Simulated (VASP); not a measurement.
# What PBE and r²SCAN cost for InNH2

The system is a slab of composition InNH2. A run at the r²SCAN level (4 atoms, 9×9×1 k mesh) needed 9.9 min in VASP, with 1 MPI rank on an Intel Xeon.

Cell: 4 atoms, edges of 3.544, 3.544 and 32.000 Å, angles of 90°, 90° and 120°. Single points with forces and stress, computed with VASP 6.6.1. Settings: a 9×9×1 k mesh; no spin polarisation.

| Method | Basis | Gap (eV) | Largest force (eV/Å) | Wall time | Hardware |
| --- | --- | --- | --- | --- | --- |
| PBE-D3(BJ) | PAW (H, In_d, N), 520 eV | 2.28 | 0.049 | 1.7 min | 1 MPI rank, Intel Xeon Platinum 8375C (Ice Lake) |
| r²SCAN | PAW (H, In_d, N), 580 eV | 2.74 | 0.196 | 9.9 min | 1 MPI rank, Intel Xeon |

No cost ratio is given, since the runs differ in hardware and settings. The time of r²SCAN includes a first step with PBE, which took 2.2 min.

Each step of the r²SCAN run was launched with `mpirun -np 1 vasp_std > vasp.out`.

Each time is the wall time of a single run on a host shared with other jobs, which makes it rough. Gaps lie between the cell's highest filled and lowest empty level on the k mesh. The results hold for the settings shown, and need not be converged.
